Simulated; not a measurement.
# Timings for C4H3BBrCl: HF and r²SCAN

C4H3BBrCl (SMILES ClC1=CC=C(Br)B1) has 10 atoms, and is taken here as neutral and with spin multiplicity 1. A run at the r²SCAN-D4/def2-SVP level (135 basis functions) needed 2.7 s, on 2 threads of an Intel Xeon Platinum 8259CL (Cascade Lake).

Neighbour distances include: C–Br 1.89 Å, C–Cl 1.72 Å, C–C 1.34 to 1.47 Å, B–C 1.57 to 1.58 Å. Single points, run with an electronic-structure code. Each run used 2 threads of an Intel Xeon Platinum 8259CL (Cascade Lake).

| Method | Basis | Energy (hartree) | HOMO–LUMO gap (eV) | Wall time | Notes |
| --- | --- | --- | --- | --- | --- |
| r²SCAN-D4 | def2-SVP (135 functions) | −3212.63619 | 1.23 | 2.7 s | no search from other starts |
| HF | STO-3G (55 functions) | −3174.91842 | – | 0.50 s |  |

No ratio is drawn from the two times, since the runs differ in settings.

The r²SCAN-D4/def2-SVP run was launched with `dft run input.yaml --threads 2 --pin off --max-ram 5220MiB --events-out events.jsonl --progress --plain --runs-dir runs`.

Times are wall-clock times, each measured once on a host shared with other jobs, which makes it rough. The times of the program are those of a development build of December 2026. Unless noted, its times include a search for a lower state from other starts. Results belong to these settings; their convergence is not shown here.
